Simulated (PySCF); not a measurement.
C5H10GeO at 2 levels of theory: results, times and hardware

C5H10GeO has 17 atoms, and is taken here as neutral and with spin multiplicity 1. An NMR calculation at the PBE0/pcSseg-1 level (193 basis functions) finished in 28 s in PySCF, on 1 thread of an Arm Neoverse V1. Every run below took under a minute.

Neighbour distances include: Ge–O 1.79 Å, C–O 1.37 Å, C–C 1.54 to 1.85 Å, Ge–H 1.53 to 1.54 Å. NMR calculations, computed with PySCF 2.14.0 (with in-house routines). Settings: pcSseg-1 (193 functions); density fitting. Each run used 1 thread of an Arm Neoverse V1.

Method  Mean C shielding (ppm)  Mean H shielding (ppm)  HOMO–LUMO gap (eV)  Wall time  Notes
PBE     128.8                   28.38                   5.70                40 s
PBE0    135.0                   28.54                   8.01                28 s       also field gradients

No cost ratio is given, since the runs differ in settings.

Each time is the wall time of a single run on a shared host, where other jobs can slow it. The results hold for the settings shown, and need not be converged.
